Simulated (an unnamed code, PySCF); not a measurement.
# LiBCl3: results and run times by method

LiBCl3 has 5 atoms, and is taken here with a charge of +1 and with spin multiplicity 1. A run at the CCSD(T)/def2-TZVPPD level (212 basis functions) needed 16 s in the unnamed code, on 4 threads of an Arm Neoverse V2.

Neighbour distances: B–Cl 1.69 to 1.77 Å, Li–Cl 2.39 Å. Single points, run with the unnamed code. Hardware for each run: 4 threads of an Arm Neoverse V2.

| Method | Basis | Energy (hartree) | Correlation energy (hartree) | HOMO–LUMO gap (eV) | Wall time | Notes |
| --- | --- | --- | --- | --- | --- | --- |
| PBE-D4 | def2-TZVPPD (212 functions) | −1412.32280 | – | – | 1.6 s |  |
| revPBE-D4 | def2-TZVPPD (212 functions) | −1412.69526 | – | – | 1.6 s |  |
| B97M-V | def2-TZVPPD (212 functions) | −1412.62527 | – | – | 6.5 s |  |
| r²SCAN-D4 | def2-TZVPPD (212 functions) | −1412.83525 | – | – | 3.6 s |  |
| HF | STO-3G (37 functions) | −1395.43418 | – | – | 0.10 s |  |
| B3LYP-D4 | def2-TZVPPD (212 functions) | −1412.99943 | – | – | 2.6 s |  |
| PBE0-D4 | def2-TZVPPD (212 functions) | −1412.44075 | – | 7.49 | 2.6 s |  |
| ωB97M-V | def2-TZVPPD (212 functions) | −1412.86347 | – | – | 7.5 s |  |
| B2PLYP | def2-TZVPPD (212 functions) | −1412.52583 | – | – | 4.3 s | 16 frozen orbitals |
| MP2 | def2-QZVPPD (335 functions) | −1411.41882 | −0.75862 | – | 7.5 s | 16 frozen orbitals |
| CCSD(T) | def2-TZVPPD (212 functions) | −1411.40009 | −0.77896 | – | 16 s | 16 frozen orbitals |

At the same numerical settings on the same kind of machine, ωB97M-V/def2-TZVPPD took about 4.7 times as long as PBE-D4/def2-TZVPPD, B2PLYP/def2-TZVPPD about 2.7 times and CCSD(T)/def2-TZVPPD about 10 times. No ratio to PBE-D4/def2-TZVPPD is drawn for MP2/def2-QZVPPD, since the runs differ in settings.

Another geometry was used too. Neighbour distances: B–Cl 1.69 to 1.78 Å, Li–Cl 2.44 Å. Single points, run with PySCF 2.14.0 (with in-house routines). Settings: def2-TZVP (156 functions); density fitting. Hardware for each run: 1 thread of an Arm Neoverse N1.

| Method | Energy (hartree) | HOMO–LUMO gap (eV) |
| --- | --- | --- |
| OPBE | −1412.85740 | 5.33 |
| TPSS-D3(BJ) | −1413.01844 | 5.41 |
| PBE0-D3(BJ) | −1412.43916 | 7.53 |

The CCSD(T)/def2-TZVPPD run was launched with `dft run in.yaml --threads 4 --pin off --events-out ev --progress --plain --max-ram 9574MiB`.

Each time is the wall time of a single run on a host shared with other jobs, which makes it rough. The unnamed code was a development build of December 2026, and later builds may differ in speed. Unless noted, its times include a search for a lower state from other starts. Results belong to these settings; their convergence is not shown here.
